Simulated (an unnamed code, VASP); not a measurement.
# Na33Cl31 at 2 levels of theory: results, times and hardware

The system is a supercell of composition Na33Cl31 with a charge of +2 per cell. A run at the HSE06 level (64 atoms, 1×1×1 shifted k mesh) finished in 26 s in the unnamed code, on one NVIDIA GB300 GPU and 8 threads of an Arm Neoverse V2.

Cell: 64 atoms, edges of 11.200 Å, angles of 90°, 21.95 Å³ per atom. Single point with forces, populations and analysis of states, run with the unnamed code. Settings: plane waves to 420 eV with PAW; a 1×1×1 shifted k mesh; no spin polarisation; symmetry off. HSE06 took 26 s on one NVIDIA GB300 GPU and 8 threads of an Arm Neoverse V2. Result: gap 5.31 eV, largest force 0.031 eV/Å.

The cell is the same as above. Single point with forces and stress, computed with VASP 6.6.1. Settings: plane waves to 400 eV with PAW (Cl, Na_pv); a 1×1×1 shifted k mesh; no spin polarisation; symmetry off. PBEsol result: largest force 0.017 eV/Å.

The HSE06 run was launched with `dft run in.yaml --threads 8 --pin off --max-ram 118750MiB --runs-dir r --events-out ev --progress --plain --backend cuda --devices 0,`.

Each time is the wall time of a single run on a shared host, where other jobs can slow it. Other jobs may have used the GPU too. The times of the unnamed code are those of a development build of December 2026. Gaps lie between the cell's highest filled and lowest empty level on the k mesh. The results hold for the settings shown, and need not be converged.
